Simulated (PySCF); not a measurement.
# C2H4NP at 2 levels of theory: results, times and hardware

C2H4NP has 8 atoms, and is taken here with a charge of +1 and with spin multiplicity 2. A run at the PBE0-D3(BJ)/ma-def2-TZVP level (170 basis functions) needed 27 s in PySCF, on 1 thread of an Intel Xeon at 2.5 GHz. Every run below took under five minutes.

Neighbour distances: C–P 1.56 Å, C–N 1.32 to 1.45 Å, N–H 1.01 Å, C–H 1.09 to 1.10 Å. Single point, run with PySCF 2.14.0. Settings: aug-pc-1 (132 functions); unrestricted. CAM-B3LYP took 80 s on 1 thread of an Arm Neoverse V2. Result: energy −474.29005 hartree.

Another geometry was used too. Neighbour distances: C–P 1.60 Å, C–N 1.28 to 1.46 Å, N–H 1.03 Å, C–H 1.10 Å. Single point, run with PySCF 2.14.0 (with in-house routines). Settings: ma-def2-TZVP (170 functions); unrestricted; density fitting. PBE0-D3(BJ) took 27 s on 1 thread of an Intel Xeon at 2.5 GHz. Result: energy −474.15426 hartree.

The CAM-B3LYP/aug-pc-1 run was launched with `OMP_NUM_THREADS=1 python calc.py`.

Each time is the wall time of a single run on a host shared with other jobs, which makes it rough. The results hold for the settings shown, and need not be converged.
